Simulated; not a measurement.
# C20H16MnN4 at 9 levels of theory: results, times and hardware

C20H16MnN4 has 41 atoms, and is taken here with a charge of +2 and with spin multiplicity 6, which need not be its ground state. A run at the RPA@PBE/def2-SVP level (447 basis functions) finished in 11 s, on one NVIDIA H100 GPU and 2 threads of an AMD EPYC 7R13 (Zen 3), building on an earlier run. Every run below took under a minute.

Neighbour distances: Mn–N 2.10 Å, C–N 1.35 to 1.36 Å, C–C 1.39 to 1.48 Å, C–H 1.09 to 1.10 Å. Single points, computed with an electronic-structure code. Settings: unrestricted; no search from other starts. Each one ran with one NVIDIA H100 GPU and 2 threads of an AMD EPYC 7R13 (Zen 3).

| Method | Basis | Energy (hartree) | Correlation energy (hartree) | Wall time | Notes |
| --- | --- | --- | --- | --- | --- |
| PBE-D4 | def2-TZVP (885 functions) | −2140.35307 | – | 11 s | density fitting; started from an earlier run; also forces |
| r²SCAN-D4 | def2-TZVP (885 functions) | −2141.21902 | – | 12 s | density fitting; started from an earlier run |
| HF | 6-31G (275 functions) | −2133.56831 | – | 7.0 s |  |
| B3LYP-D4 | 6-31G (275 functions) | −2141.17984 | – | 7.5 s |  |
| BHLYP-D4 | def2-TZVP (885 functions) | −2141.21831 | – | 12 s | density fitting; started from an earlier run |
| ωB97M-V | pcseg-2 (1000 functions) | −2141.33227 | – | 24 s | density fitting; also forces |
| PBE-QIDH | def2-TZVP (885 functions) | −2140.05545 | – | 23 s | 29 frozen orbitals; density fitting; started from an earlier run |
| MP2 | def2-SVP (447 functions) | −2136.45694 | −3.29020 | 12 s | 29 frozen orbitals; started from an earlier run |
| RPA@PBE | def2-SVP (447 functions) | −2138.23338 | −5.32175 | 11 s | 29 frozen orbitals; started from an earlier run |

No ratio to PBE-D4/def2-TZVP is drawn for the higher levels, since the runs differ in settings. ⟨S²⟩ of the unrestricted determinant reaches 10.88, against 8.75 for a pure spin state.

The RPA@PBE/def2-SVP run was launched with `dft run in.yaml --threads 2 --pin off --events-out ev --progress --plain --max-ram 22528MiB --backend cuda --devices 0, --max-vram 18GiB`.

Each time is the wall time of a single run on a shared host, where other jobs can slow it. Other jobs may have used the GPU too. The program was a development build of December 2026, and later builds may differ in speed. The results hold for the settings shown, and need not be converged.
